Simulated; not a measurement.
The cost of calculations on CH3FIIn

CH3FIIn (SMILES [CH3][In]([F])[I]) has 7 atoms, and is taken here as neutral and with spin multiplicity 1. A run at the CCSD(T)/def2-SVP level (95 basis functions) needed 63 s, on 1 thread of an Arm Neoverse V2. Every run below took under five minutes.

Neighbour distances: In–I 2.64 Å, In–F 1.95 Å, In–C 2.13 Å, C–H 1.09 Å. Single points, computed with an electronic-structure code. Settings: def2-SVP (95 functions); core potential. Hardware for each run: 1 thread of an Arm Neoverse V2.

Method     Energy (hartree)  Correlation energy (hartree)  HOMO–LUMO gap (eV)  Wall time  Notes
BLYP       −627.41720        –                             3.85                8.7 s
PBE        −627.39158        –                             3.99                8.4 s
r²SCAN     −627.67613        –                             4.51                17 s
HF         −624.88803        –                             11.35               4.5 s
BHLYP      −627.36503        –                             7.83                12 s
CAM-B3LYP  −627.48643        –                             8.18                13 s
PBE0       −627.42604        –                             6.00                11 s
B2PLYP     −626.87885        –                             –                   17 s       10 frozen orbitals
MP2        −625.42281        −0.53478                      –                   5.7 s      10 frozen orbitals
RPA@PBE    −625.68435        −0.84815                      –                   22 s       10 frozen orbitals
CCSD(T)    −625.46445        −0.57642                      –                   63 s       10 frozen orbitals

With matching settings and hardware, PBE0 took about 1.3 times as long as PBE, B2PLYP about 2.0 times and MP2 about 0.68 times. A ratio under one can come from fewer iterations or a quieter host. No ratio to PBE is drawn for RPA@PBE or CCSD(T), because of different settings or searches for a lower state. MP2 gives 93 % of the correlation energy of CCSD(T).

The CCSD(T) run was launched with:
    dft run input.yaml --threads 1 --pin off --max-ram 2610MiB --events-out events.jsonl --progress --plain --runs-dir runs

Each time is the wall time of a single run on a shared host, where other jobs can slow it. The times of the program are those of a development build of December 2026. Unless noted, its times include a search for a lower state from other starts. Results belong to these settings; their convergence is not shown here.
